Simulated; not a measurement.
# Timings for C2H4FLiSi: HF and r²SCAN

C2H4FLiSi has 9 atoms, and is taken here as neutral and with spin multiplicity 1. A run at the r²SCAN-D4/def2-SVP level (89 basis functions) took 3.3 s, on 1 thread of an Arm Neoverse V1. Every run below took under ten seconds.

Neighbour distances include: Si–C 1.89 Å, Li–Si 2.60 Å, C–C 1.33 Å, Li–F 1.58 Å. Single points, run with an electronic-structure code. Hardware for each run: 1 thread of an Arm Neoverse V1.
- r²SCAN-D4 (def2-SVP, 89 functions; no search from other starts): 3.3 s; energy −475.08803 hartree
- HF (STO-3G, 33 functions): 0.34 s; energy −468.03295 hartree

No cost ratio is given, since the runs differ in settings.

The r²SCAN-D4/def2-SVP run was launched with `dft run input.yaml --threads 1 --pin off --max-ram 2610MiB --events-out events.jsonl --progress --plain --runs-dir runs`.

Each time is the wall time of a single run on a shared host, where other jobs can slow it. The program was a development build of December 2026, and later builds may differ in speed. Unless noted, its times include a search for a lower state from other starts. Results belong to these settings; their convergence is not shown here.
